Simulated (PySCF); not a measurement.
# C3H7Ga: results and run times by method

C3H7Ga (SMILES C=[CH][GaH][CH3]) has 11 atoms, and is taken here as neutral and with spin multiplicity 1. A TDDFT calculation at the PBE0/def2-SVPD level (154 basis functions) took 20 s in PySCF, on 1 thread of an Arm Neoverse N1. Every run below took under a minute.

Neighbour distances: Ga–C 2.02 to 2.03 Å, C–C 1.33 Å, Ga–H 1.60 Å, C–H 1.08 to 1.10 Å. TDDFT calculations with polarisability, run with PySCF 2.14.0 (with in-house routines). Settings: def2-SVPD (154 functions); density fitting. Each run used 1 thread of an Arm Neoverse N1.
- KT2 (6 singlets): 25 s; lowest singlet excitation 4.39 eV, HOMO–LUMO gap 4.25 eV
- PBE0 (6 singlets and 2 triplets): 20 s; lowest singlet excitation 4.81 eV, HOMO–LUMO gap 6.31 eV

No ratio is drawn from the two times, since the runs differ in settings.

Each time is the wall time of a single run on a shared host, where other jobs can slow it. The results hold for the settings shown, and need not be converged.
